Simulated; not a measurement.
# CHAlSSe: results and run times by method

CHAlSSe (SMILES [Se]=[C]1[AlH][S]1) has 5 atoms, and is taken here as neutral and with spin multiplicity 1. A run at the CCSD(T)/def2-TZVPP level (177 basis functions) needed 65 s, on 2 threads of an Arm Neoverse V1. Every run below took under five minutes.

Neighbour distances include: C–Se 1.75 Å, Al–S 2.15 Å, C–S 1.80 Å, Al–C 1.90 Å. Single points, run with an electronic-structure code. Each one ran with 2 threads of an Arm Neoverse V1.

| Method | Basis | Energy (hartree) | Correlation energy (hartree) | HOMO–LUMO gap (eV) | Dipole (D) | Wall time | Notes |
| --- | --- | --- | --- | --- | --- | --- | --- |
| LDA | def2-TZVPP (177 functions) | −3074.71010 | – | 1.32 | – | 1.9 s |  |
| BLYP-D4 | def2-TZVPP (177 functions) | −3080.93852 | – | 1.35 | – | 2.9 s |  |
| B97M-V | def2-TZVPP (177 functions) | −3080.29800 | – | 1.70 | – | 12 s |  |
| r²SCAN-D4 | def2-TZVPP (177 functions) | −3080.80731 | – | 1.58 | 4.05 | 7.0 s | also forces |
| BHLYP-D4 | def2-TZVPP (177 functions) | −3080.85307 | – | 4.83 | – | 4.1 s |  |
| HSE06-D4 | def2-TZVPP (177 functions) | −3080.29914 | – | 2.33 | – | 4.6 s |  |
| PBE0-D4 | def2-TZVPP (177 functions) | −3080.31093 | – | 3.09 | – | 4.1 s |  |
| B2PLYP | def2-TZVPP (177 functions) | −3080.23797 | – | – | – | 7.0 s | 20 frozen orbitals |
| MP2 | def2-QZVPP (316 functions) | −3078.80301 | −0.99982 | – | – | 27 s | 20 frozen orbitals |
| RPA@PBE | def2-TZVPP (177 functions) | −3078.73337 | −1.05677 | – | – | 7.0 s | 20 frozen orbitals |
| CCSD(T) | def2-TZVPP (177 functions) | −3078.45830 | −0.72185 | – | – | 65 s | 20 frozen orbitals |

At the same numerical settings on the same kind of machine, B2PLYP/def2-TZVPP took about 3.8 times as long as LDA/def2-TZVPP, RPA@PBE/def2-TZVPP about 3.8 times and CCSD(T)/def2-TZVPP about 35 times. No ratio to LDA/def2-TZVPP is drawn for r²SCAN-D4/def2-TZVPP or MP2/def2-QZVPP, since the runs differ in settings.

The CCSD(T)/def2-TZVPP run was launched with `dft run in.yaml --threads 2 --pin off --events-out ev --progress --plain --max-ram 4352MiB`.

Times are wall-clock times, each measured once on a host shared with other jobs, which makes it rough. The times of the program are those of a development build of December 2026. Unless noted, its times include a search for a lower state from other starts. Results belong to these settings; their convergence is not shown here.
